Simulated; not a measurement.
# The cost of calculations on GeN2H7

GeN2H7 (SMILES [NH2][GeH2][NH3+]) has 10 atoms, and is taken here with a charge of +1 and with spin multiplicity 1. A run at the CCSD(T)/def2-SVP level (95 basis functions) needed 27 s, on 2 threads of an AMD EPYC (Zen 3). Every run below took under a minute.

Neighbour distances: Ge–N 1.78 to 2.06 Å, Ge–H 1.52 Å, N–H 1.02 to 1.03 Å. Single points, run with an electronic-structure code. Each one ran with 2 threads of an AMD EPYC (Zen 3).
- PBE0 (def2-TZVPD, 191 functions; also forces): 21 s; energy −2190.16349 hartree, HOMO–LUMO gap 7.48 eV
- MP2 (def2-TZVPP, 208 functions; 11 frozen orbitals): 20 s; energy −2188.90086 hartree, correlation energy −0.69276 hartree
- CCSD(T) (def2-SVP, 95 functions; 11 frozen orbitals): 27 s; energy −2188.43389 hartree, correlation energy −0.62717 hartree

No ratio to PBE0/def2-TZVPD is drawn for MP2/def2-TZVPP or CCSD(T)/def2-SVP, since the runs differ in settings.

Another geometry was used too. Neighbour distances: Ge–N 1.76 to 2.11 Å, Ge–H 1.49 Å, N–H 1.01 to 1.02 Å. Single point, computed with an electronic-structure code. Settings: def2-SVP (95 functions); no search from other starts. r²SCAN-D4 took 6.0 s on 2 threads of an AMD EPYC (Zen 3). Result: energy −2190.08871 hartree.

The CCSD(T)/def2-SVP run was launched with `dft run input.yaml --threads 2 --pin off --max-ram 4350MiB --events-out events.jsonl --progress --plain --runs-dir runs`.

Times are wall-clock times, each measured once on a shared host, where other jobs can slow it. The times of the program are those of a development build of December 2026. Unless noted, its times include a search for a lower state from other starts. Results belong to these settings; their convergence is not shown here.
